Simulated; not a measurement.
# What PBE and CCSD(T) cost for LiSi3

LiSi3 has 4 atoms, and is taken here with a charge of −1 and with spin multiplicity 3, which need not be its ground state. A run at the CCSD(T)/def2-TZVPPD level (166 basis functions) finished in 45 s, on 4 threads of an Arm Neoverse V1, building on an earlier run.

Neighbour distances: Si–Si 2.23 to 2.41 Å, Li–Si 2.68 to 2.76 Å. Single points, computed with an electronic-structure code. Settings: unrestricted; no search from other starts. Each run used 4 threads of an Arm Neoverse V1.

| Method | Basis | Energy (hartree) | Correlation energy (hartree) | Wall time | Notes |
| --- | --- | --- | --- | --- | --- |
| PBE-D4 | def2-TZVPD (146 functions) | −875.54377 | – | 3.0 s | started from an earlier run |
| revPBE-D4 | def2-TZVPD (146 functions) | −875.83538 | – | 3.0 s | started from an earlier run |
| r²SCAN-D4 | def2-TZVPD (146 functions) | −875.90582 | – | 8.5 s | started from an earlier run |
| HF | 6-31G (48 functions) | −874.05498 | – | 0.40 s |  |
| B3LYP-D4 | def2-TZVPD (146 functions) | −876.05266 | – | 3.7 s | started from an earlier run |
| PBE0-D4 | def2-TZVPD (146 functions) | −875.61351 | – | 4.3 s | started from an earlier run |
| ωB97X-V | def2-TZVPD (146 functions) | −875.81464 | – | 24 s | started from an earlier run |
| PBE-QIDH | def2-TZVPD (146 functions) | −875.33867 | – | 7.5 s | 15 frozen orbitals; started from an earlier run |
| MP2 | def2-TZVPD (146 functions) | −874.56246 | −0.35356 | 2.2 s | 15 frozen orbitals; started from an earlier run |
| RPA@PBE | def2-TZVPD (146 functions) | −874.81893 | −0.65940 | 3.8 s | 15 frozen orbitals; started from an earlier run |
| CCSD(T) | def2-TZVPPD (166 functions) | −874.62639 | −0.41706 | 45 s | 15 frozen orbitals; started from an earlier run |

No ratio to PBE-D4/def2-TZVPD is drawn for the higher levels, because of different settings or a start from an earlier run. The highest filled level lies above zero in at least one run, where the extra charge is then held only by the finite basis.

The CCSD(T)/def2-TZVPPD run was launched with `dft run in.yaml --threads 4 --pin off --events-out ev --progress --plain --max-ram 3916MiB`.

Each time is the wall time of a single run on a shared host, where other jobs can slow it. The times of the program are those of a development build of December 2026. The results hold for the settings shown, and need not be converged.
